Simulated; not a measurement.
# Ni8GeSi6 at 3 levels of theory: results, times and hardware

The system is a supercell of composition Ni8GeSi6. A run at the r²SCAN level (15 atoms, 4×4×4 k mesh) took 48 s, on 8 threads of an Intel Xeon Platinum 8259CL (Cascade Lake). Every run below took under a minute.

Cell: 15 atoms, edges of 6.549, 7.599 and 6.160 Å, angles of 55.7°, 73.4° and 51°, 13.03 Å³ per atom. Single points with forces, run with an electronic-structure code. Settings: a 4×4×4 k mesh; no spin polarisation. Hardware for each run: 8 threads of an Intel Xeon Platinum 8259CL (Cascade Lake).
- LDA (plane waves to 420 eV with PAW (an earlier set)): 17 s; no gap, largest force 0.338 eV/Å
- PBEsol (plane waves to 420 eV with PAW (an earlier set)): 17 s; no gap, largest force 0.133 eV/Å
- r²SCAN (plane waves to 500 eV with PAW (an earlier set)): 48 s; no gap, largest force 0.280 eV/Å

No ratio to LDA is drawn for r²SCAN, since the runs differ in settings.

The r²SCAN run was launched with `dft run input.yaml --threads 8 --pin off --max-ram 19783MiB --backend cpu --events-out ev --progress --plain --runs-dir out`.

Each time is the wall time of a single run on a shared host, where other jobs can slow it. The times of the program are those of a development build of December 2026. Results belong to these settings; their convergence is not shown here.
